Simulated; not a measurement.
# MgNH2 at 6 levels of theory: results, times and hardware

MgNH2 has 4 atoms, and is taken here with a charge of −1 and with spin multiplicity 1. A run at the CCSD(T)/def2-TZVPPD level (106 basis functions) took 2.5 s, on 2 threads of an Intel Xeon 6975P-C (Granite Rapids). Every run below took under ten seconds.

Neighbour distances: Mg–N 1.98 Å, N–H 1.02 Å. Single points, run with an electronic-structure code. Settings: def2-TZVPPD (106 functions). Each run used 2 threads of an Intel Xeon 6975P-C (Granite Rapids).
- PBE-D4: 0.40 s; energy −255.88886 hartree
- r²SCAN-D4: 0.75 s; energy −256.01576 hartree
- B3LYP-D4: 0.50 s; energy −256.10853 hartree
- PBE0-D4: 0.50 s; energy −255.90667 hartree, HOMO–LUMO gap 2.60 eV
- ωB97M-V: 1.5 s; energy −256.03808 hartree
- CCSD(T) (2 frozen orbitals): 2.5 s; energy −255.71426 hartree, correlation energy −0.47001 hartree

With matching settings and hardware, CCSD(T) took about 1.6 times as long as ωB97M-V. The highest filled level lies above zero in at least one run, where the extra charge is then held only by the finite basis.

The CCSD(T) run was launched with `dft run in.yaml --threads 2 --pin off --events-out ev --progress --plain --max-ram 4352MiB`.

Times are wall-clock times, each measured once on a shared host, where other jobs can slow it. The times of the program are those of a development build of December 2026. Unless noted, its times include a search for a lower state from other starts. Results belong to these settings; their convergence is not shown here.
